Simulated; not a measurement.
# CH4BeGeSi: results and run times by method

CH4BeGeSi has 8 atoms, and is taken here as neutral and with spin multiplicity 1. A run at the CCSD(T)/def2-TZVP level (159 basis functions) finished in 35 s, on 2 threads of an Arm Neoverse V2. Every run below took under a minute.

Neighbour distances include: Ge–Si 2.41 Å, Ge–C 1.93 Å, Si–C 1.91 Å, Be–Si 2.30 Å. Single points, computed with an electronic-structure code. Hardware for each run: 2 threads of an Arm Neoverse V2.

| Method | Basis | Energy (hartree) | Correlation energy (hartree) | HOMO–LUMO gap (eV) | Dipole (D) | Wall time | Notes |
| --- | --- | --- | --- | --- | --- | --- | --- |
| PBE0 | def2-TZVPD (192 functions) | −2421.26648 | – | 4.14 | 1.83 | 6.0 s | also forces |
| CCSD(T) | def2-TZVP (159 functions) | −2419.74425 | −0.65452 | – | – | 35 s | 15 frozen orbitals |

No ratio is drawn from the two times, since the runs differ in settings.

The CCSD(T)/def2-TZVP run was launched with `dft run input.yaml --threads 2 --pin off --max-ram 4350MiB --events-out events.jsonl --progress --plain --runs-dir runs`.

Times are wall-clock times, each measured once on a shared host, where other jobs can slow it. The times of the program are those of a development build of December 2026. Unless noted, its times include a search for a lower state from other starts. Results belong to these settings; their convergence is not shown here.
